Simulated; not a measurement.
# The cost of calculations on CH5OSn

CH5OSn has 8 atoms, and is taken here as neutral and with spin multiplicity 2. A run at the MP2/def2-SVP level (79 basis functions) needed 1.3 s, on 1 thread of an Arm Neoverse V2. Every run below took under ten seconds.

Neighbour distances: Sn–O 2.02 Å, C–O 1.35 Å, Sn–H 1.71 to 1.72 Å, C–H 1.10 Å. Single points, computed with an electronic-structure code. Settings: def2-SVP (79 functions); unrestricted; core potential. Each run used 1 thread of an Arm Neoverse V2.
- PBE: 2.9 s; energy −330.30496 hartree
- HF: 1.2 s; energy −328.82045 hartree
- B3LYP: 3.9 s; energy −330.52762 hartree
- MP2 (6 frozen orbitals): 1.3 s; energy −329.24304 hartree, correlation energy −0.42259 hartree

No ratio to PBE is drawn for B3LYP or MP2, since the runs differ in settings.

The MP2 run was launched with `dft run in.yaml --threads 1 --pin off --max-ram 3480MiB --events-out events.jsonl --progress --plain --runs-dir runs`.

Times are wall-clock times, each measured once on a shared host, where other jobs can slow it. The times of the program are those of a development build of December 2026. Unless noted, its times include a search for a lower state from other starts. The results hold for the settings shown, and need not be converged.
